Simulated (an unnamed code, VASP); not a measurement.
# GeCN2 at 9 levels of theory: results, times and hardware

The system is a crystal of composition GeCN2. A run at the G₀W₀+BSE@LDA level (4 atoms, 5×5×5 k mesh) took 26 min in VASP, with 1 MPI rank on an Intel Xeon Platinum 8488C (Sapphire Rapids).

Cell: 4 atoms, space group R-3m, edges of 5.340 Å, angles of 39.3°, 13.72 Å³ per atom. Single points, computed with VASP 6.6.1. Settings: no spin polarisation.

| Method | Basis | k mesh | Gap (eV) | Lowest direct exciton (eV) | Pressure (GPa) | Largest force (eV/Å) | Wall time | Hardware | Notes |
| --- | --- | --- | --- | --- | --- | --- | --- | --- | --- |
| PBE | PAW (C, Ge_d, N), 520 eV | 6×6×6 | 1.04 | – | 0.2 | 0.072 | 65 s | 1 MPI rank, Intel Xeon Platinum 8259CL (Cascade Lake) | also forces and stress |
| r²SCAN | PAW (C, Ge_d, N), 520 eV | 6×6×6 | 1.14 | – | −3.0 | 0.292 | 3.9 min | 1 MPI rank, Intel Xeon Platinum 8259CL (Cascade Lake) | also forces and stress |
| B3LYP | PAW (C, Ge_d, N), 520 eV | 4×4×4 | 2.21 | – | −0.4 | 1.075 | 36 min | 1 MPI rank, Intel Xeon | also forces, stress and fields on a grid |
| HSE06 | PAW (C, Ge_d, N), 520 eV | 6×6×6 | 1.68 | – | −3.0 | 0.783 | 47 min | 4 MPI ranks, Intel Xeon 6975P-C (Granite Rapids) | also forces, stress and fields on a grid |
| PBE0 | PAW (C, Ge_d, N), 520 eV | 6×6×6 | 2.35 | – | −3.1 | 0.824 | 48 min | 4 MPI ranks, Intel Xeon 6975P-C (Granite Rapids) | also forces, stress and fields on a grid |
| G₀W₀@PBE | PAW (C_GW, Ge_d_GW, N_GW), 450 eV | 6×6×6 | 1.18 | – | – | – | 65 min | 1 MPI rank, Intel Xeon Platinum 8375C (Ice Lake) | 138 bands; screening to 100 eV; PRECFOCK = Fast |
| evGW₀@PBE | PAW (C_GW, Ge_d_GW, N_GW), 500 eV | 4×4×4 | 1.43 | – | – | – | 15 min | 4 MPI ranks, Intel Xeon Platinum 8559C (Emerald Rapids) | 242 bands; screening to 150 eV; 4 iterations; PRECFOCK = Fast |
| G₀W₀+BSE@LDA | PAW (C_GW, Ge_d_GW, N_GW), 500 eV | 5×5×5 | 1.61 | 2.22 | – | – | 26 min | 1 MPI rank, Intel Xeon Platinum 8488C (Sapphire Rapids) | 109 bands; screening to 120 eV; BSE over 4 filled and 6 empty bands; PRECFOCK = Fast in GW |

On like hardware and at like settings, r²SCAN took about 3.6 times as long as PBE. No ratio to PBE is drawn for the other higher levels, since the runs differ in hardware and settings. From PBE to HSE06 the gap goes from 1.04 to 1.68 eV. The 1.18 eV of G₀W₀@PBE is a quasiparticle gap; its starting point has 1.04 eV. The exciton of G₀W₀+BSE@LDA is to be compared with that run's direct quasiparticle gap of 2.52 eV. The times of r²SCAN, B3LYP, HSE06 and PBE0 include a first step with PBE, which took 46 s, 16 s, 9.1 s and 7.8 s. Of the 26 min for G₀W₀+BSE@LDA, the GW step itself took 19 min and the BSE step took 2.7 min.

The cell is the same as above. Single points, computed with the unnamed code. Settings: no spin polarisation.

| Method | Basis | k mesh | Gap (eV) | Pressure (GPa) | Largest force (eV/Å) | Hardware | Notes |
| --- | --- | --- | --- | --- | --- | --- | --- |
| PBE | PAW, 420 eV | 5×5×5 | 1.45 | 0.0 | 0.013 | 2 threads, Arm Neoverse V2 | also forces and stress |
| r²SCAN | PAW, 500 eV | 8×8×8 | 1.12 | −3.2 | 0.501 | 2 threads, AMD EPYC 7R13 (Zen 3) | also forces, stress, bands on a path and fields on a grid |
| HSE06 | PAW, 420 eV | 6×6×6 | 1.68 | −3.4 | 0.961 | 1 × NVIDIA H100 + 2 threads, AMD EPYC 7R13 (Zen 3) | also forces, stress and bands on a path |
| G₀W₀@PBE | PAW, 420 eV | 6×6×6 | 1.47 | – | – | 1 × NVIDIA H100 + 2 threads, AMD EPYC 7R13 (Zen 3) | 406 empty bands; screening to 220 eV; contour deformation |

No ratio to PBE is drawn for r²SCAN, HSE06 or G₀W₀@PBE, since the runs differ in hardware and settings. The 1.47 eV of G₀W₀@PBE is a quasiparticle gap; its starting point has 1.04 eV.

The starting cell is the same as above. Relaxations of cell and atoms, computed with the unnamed code. Settings: plane waves to 420 eV with PAW; no spin polarisation.

| Method | k mesh | Relaxed volume (Å³/atom) | Gap (eV) | Hardware | Notes |
| --- | --- | --- | --- | --- | --- |
| PBEsol | 9×9×9 | 12.99 | 0.94 | 2 threads, Intel Xeon Platinum 8375C (Ice Lake) | also fields on a grid |
| PBE0 | 6×6×6 | 13.51 | 2.25 | 1 × NVIDIA H100 + 2 threads, AMD EPYC 7R13 (Zen 3) |  |

Each step of the G₀W₀+BSE@LDA run was launched with `mpirun -np 1 vasp_std > vasp.out`.

Each time is the wall time of a single run on a shared host, where other jobs can slow it. The unnamed code was a development build of December 2026. Gaps are read on the k mesh, which can miss the band edges. The results hold for the settings shown, and need not be converged.
